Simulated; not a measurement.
CH4BF: results and run times by method

CH4BF (SMILES BCF) has 7 atoms, and is taken here as neutral and with spin multiplicity 1. A run at the CCSD(T)/def2-TZVPP level (149 basis functions) finished in 19 s, on 2 threads of an Intel Xeon Platinum 8259CL (Cascade Lake).

Neighbour distances: C–F 1.39 Å, B–C 1.55 Å, C–H 1.10 Å, B–H 1.19 to 1.20 Å. Single points, computed with an electronic-structure code. Settings: def2-TZVPP (149 functions). Hardware for each run: 2 threads of an Intel Xeon Platinum 8259CL (Cascade Lake).

Method     Energy (hartree)  Correlation energy (hartree)  HOMO–LUMO gap (eV)  Wall time  Notes
PBE-D4     −165.03576        –                             –                   1.7 s
r²SCAN-D4  −165.14617        –                             –                   2.8 s
B3LYP-D4   −165.25097        –                             –                   2.5 s
PBE0-D4    −165.05097        –                             7.38                2.5 s
ωB97M-V    −165.16649        –                             –                   6.0 s
CCSD(T)    −164.92361        −0.56800                      –                   19 s       3 frozen orbitals

With matching settings and hardware, r²SCAN-D4 took about 1.7 times as long as PBE-D4, ωB97M-V about 3.6 times and CCSD(T) about 11 times.

The CCSD(T) run was launched with:
    dft run in.yaml --threads 2 --pin off --events-out ev --progress --plain --max-ram 4352MiB

Each time is the wall time of a single run on a shared host, where other jobs can slow it. The times of the program are those of a development build of December 2026. Unless noted, its times include a search for a lower state from other starts. Results belong to these settings; their convergence is not shown here.
